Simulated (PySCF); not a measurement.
# What KT3 and PBE0 cost for C7H5NO

C7H5NO (SMILES N#COc1ccccc1) has 14 atoms, and is taken here as neutral and with spin multiplicity 1. An NMR calculation at the PBE0/pcSseg-2 level (394 basis functions) needed 63 s in PySCF, on 2 threads of an Intel Xeon Platinum 8259CL (Cascade Lake).

Neighbour distances: C–O 1.28 to 1.40 Å, C–N 1.15 Å, C–C 1.38 to 1.39 Å, C–H 1.08 Å. NMR calculations, run with PySCF 2.14.0 (with in-house routines). Settings: pcSseg-2 (394 functions); density fitting. Hardware for each run: 2 threads of an Intel Xeon Platinum 8259CL (Cascade Lake).
- KT3: 79 s; mean C shielding 59.9 ppm, mean H shielding 24.21 ppm, HOMO–LUMO gap 4.71 eV
- B97-2: 60 s; mean C shielding 53.5 ppm, mean H shielding 24.00 ppm, HOMO–LUMO gap 6.31 eV
- PBE0 (also field gradients): 63 s; mean C shielding 51.4 ppm, mean H shielding 23.82 ppm, HOMO–LUMO gap 6.59 eV
- ωB97X-D: 78 s; mean C shielding 50.0 ppm, mean H shielding 23.90 ppm, HOMO–LUMO gap 10.09 eV

On like hardware and at like settings, ωB97X-D took about as long as KT3. No ratio to KT3 is drawn for PBE0, since the runs differ in settings.

Times are wall-clock times, each measured once on a host shared with other jobs, which makes it rough. The results hold for the settings shown, and need not be converged.
